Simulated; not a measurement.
# How long does r²SCAN take for Ca5SnN?

The system is a crystal of composition Ca5SnN. A run at the r²SCAN level (7 atoms, 10×10×10 k mesh) needed 2.6 min, on 1 thread of an Intel Xeon at 2.7 GHz.

Starting cell: 7 atoms, space group I4mm, edges of 7.870 Å, angles of 144.5°, 144.5° and 51.1°, 23.37 Å³ per atom. Relaxation of cell and atoms, run with an electronic-structure code. Settings: plane waves to 420 eV with PAW; a 5×5×5 k mesh; no spin polarisation. PBE took 2.2 min on 1 thread of an Intel Xeon at 2.7 GHz. Result: relaxed volume 29.98 Å³/atom, no gap.

Another cell: 7 atoms, space group I4mm, edges of 9.407 Å, angles of 149.9°, 149.9° and 43.1°, 29.90 Å³ per atom. Single point with forces and stress, run with an electronic-structure code. Settings: plane waves to 500 eV with PAW; a 10×10×10 k mesh; no spin polarisation. r²SCAN took 2.6 min on 1 thread of an Intel Xeon at 2.7 GHz. Result: no gap, pressure −0.5 GPa, largest force 0.166 eV/Å.

The r²SCAN run was launched with `dft run input.yaml --threads 1 --pin off --max-ram 2560MiB --backend cpu --events-out ev --progress --plain --runs-dir out`.

Each time is the wall time of a single run on a shared host, where other jobs can slow it. The program was a development build of December 2026, and later builds may differ in speed. Results belong to these settings; their convergence is not shown here.
